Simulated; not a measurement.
# Pb2OClF at 3 levels of theory: results, times and hardware

The system is a crystal of composition Pb2OClF. A run at the HSE06 level (10 atoms, 4×4×4 k mesh) took 5.4 min, on 4 threads of an Intel Xeon Platinum 8375C (Ice Lake). Every run below took under ten minutes.

Cell: 10 atoms, space group Cmme, edges of 6.945, 6.945 and 5.783 Å, angles of 90°, 90° and 131°, 21.04 Å³ per atom. Single points with forces, stress, DOS, Bader charges, populations and fields on a grid, computed with an electronic-structure code. Settings: no spin polarisation. Hardware for each run: 4 threads of an Intel Xeon Platinum 8375C (Ice Lake).
- r²SCAN (plane waves to 500 eV with PAW (an earlier set); 6×6×6 mesh; also bands on a path): 54 s; gap 3.03 eV, pressure 0.0 GPa, largest force 0.004 eV/Å
- HSE06 (plane waves to 420 eV with PAW (an earlier set); 4×4×4 mesh; also bands on a path): 5.4 min; gap 3.57 eV, pressure 0.4 GPa, largest force 0.153 eV/Å
- PBE0 (plane waves to 420 eV with PAW (an earlier set); 4×4×4 mesh): 2.5 min; gap 4.26 eV, pressure 0.3 GPa, largest force 0.149 eV/Å

No ratio to r²SCAN is drawn for HSE06 or PBE0, since the runs differ in settings.

Starting cell: 10 atoms, space group Cmme, edges of 6.893, 6.893 and 5.752 Å, angles of 90°, 90° and 130.9°, 20.66 Å³ per atom. Relaxation of cell and atoms, run with an electronic-structure code. Settings: plane waves to 500 eV with PAW (an earlier set); a 6×6×4 k mesh; no spin polarisation. r²SCAN took 70 s on 4 threads of an Intel Xeon Platinum 8375C (Ice Lake). Result: relaxed volume 21.04 Å³/atom, gap 3.03 eV.

The HSE06 run was launched with `dft run input.yaml --threads 4 --pin off --max-ram 10240MiB --backend cpu --events-out ev --progress --plain --runs-dir out`.

Times are wall-clock times, each measured once on a host shared with other jobs, which makes it rough. The times of the program are those of a development build of December 2026. Gaps are read on the k mesh, which can miss the band edges. Results belong to these settings; their convergence is not shown here.
